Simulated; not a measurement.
# MgCrP2O7: results and run times by method

The system is a periodic cell of composition MgCrP2O7. A run at the r²SCAN level (22 atoms, 6×6×5 k mesh) finished in 5.2 min, on 1 thread of an AMD EPYC 9R45 (Zen 5).

Cell: 22 atoms, space group P-1, edges of 6.372, 6.430 and 7.294 Å, angles of 70.1°, 74.9° and 81.4°, 12.31 Å³ per atom. Single points with forces, stress, populations and field gradients, computed with an electronic-structure code. Settings: a 6×6×5 k mesh; no spin polarisation. Hardware for each run: 1 thread of an AMD EPYC 9R45 (Zen 5).
- PBE (plane waves to 420 eV with PAW; also fields on a grid): 2.0 min; no gap, pressure −2.0 GPa, largest force 1.186 eV/Å
- r²SCAN (plane waves to 500 eV with PAW): 5.2 min; gap 0.46 eV, pressure −6.7 GPa, largest force 0.664 eV/Å

No cost ratio is given, since the runs differ in settings. The forces show that the atoms are well away from equilibrium.

The r²SCAN run was launched with `dft run input.yaml --threads 1 --pin off --max-ram 2560MiB --backend cpu --events-out ev --progress --plain --runs-dir out`.

Times are wall-clock times, each measured once on a host shared with other jobs, which makes it rough. The times of the program are those of a development build of December 2026. Gaps are read on the k mesh, which can miss the band edges. Results belong to these settings; their convergence is not shown here.
